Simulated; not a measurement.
# How long does CCSD(T) take for CH3LiOSi?

CH3LiOSi (SMILES [Li][O][SiH]=C) has 7 atoms, and is taken here as neutral and with spin multiplicity 1. A run at the CCSD(T)/def2-TZVPP level (165 basis functions) needed 29 s, on 2 threads of an Arm Neoverse V1.

Neighbour distances include: Si–O 1.58 Å, Si–C 1.70 Å, Li–O 1.63 Å, Si–H 1.49 Å. Single points, run with an electronic-structure code. Settings: def2-TZVPP (165 functions). Each run used 2 threads of an Arm Neoverse V1.

| Method | Energy (hartree) | Correlation energy (hartree) | HOMO–LUMO gap (eV) | Wall time | Notes |
| --- | --- | --- | --- | --- | --- |
| PBE-D4 | −411.94697 | – | – | 2.4 s |  |
| r²SCAN-D4 | −412.15995 | – | – | 4.6 s |  |
| B3LYP-D4 | −412.29231 | – | – | 3.6 s |  |
| PBE0-D4 | −411.97960 | – | 3.43 | 2.9 s |  |
| ωB97M-V | −412.18158 | – | – | 10 s |  |
| CCSD(T) | −411.57188 | −0.61214 | – | 29 s | 7 frozen orbitals |

With matching settings and hardware, r²SCAN-D4 took about 2.0 times as long as PBE-D4, ωB97M-V about 4.2 times and CCSD(T) about 12 times.

The CCSD(T) run was launched with `dft run in.yaml --threads 2 --pin off --events-out ev --progress --plain --max-ram 4352MiB`.

Each time is the wall time of a single run on a host shared with other jobs, which makes it rough. The program was a development build of December 2026, and later builds may differ in speed. Unless noted, its times include a search for a lower state from other starts. The results hold for the settings shown, and need not be converged.
